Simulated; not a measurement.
# WS2F2: results and run times by method

WS2F2 has 5 atoms, and is taken here with a charge of +1 and with spin multiplicity 2. A run at the PBE0-D4/def2-TZVP level (176 basis functions) took 8.0 s, on 4 threads of an Arm Neoverse N1, building on an earlier run.

Neighbour distances: W–S 2.14 Å, W–F 1.87 Å. Single points, run with an electronic-structure code. Settings: def2-TZVP (176 functions); unrestricted; no search from other starts; core potential; started from an earlier run. Each one ran with 4 threads of an Arm Neoverse N1.
- PBE-D4: 4.7 s; energy −1062.69104 hartree
- r²SCAN-D4: 13 s; energy −1063.06159 hartree
- PBE0-D4: 8.0 s; energy −1062.66332 hartree

No ratio to PBE-D4 is drawn for r²SCAN-D4 or PBE0-D4, because of a start from an earlier run.

The PBE0-D4 run was launched with `dft run in.yaml --threads 4 --pin off --events-out ev --progress --plain --max-ram 3916MiB`.

Each time is the wall time of a single run on a shared host, where other jobs can slow it. The times of the program are those of a development build of December 2026. The results hold for the settings shown, and need not be converged.
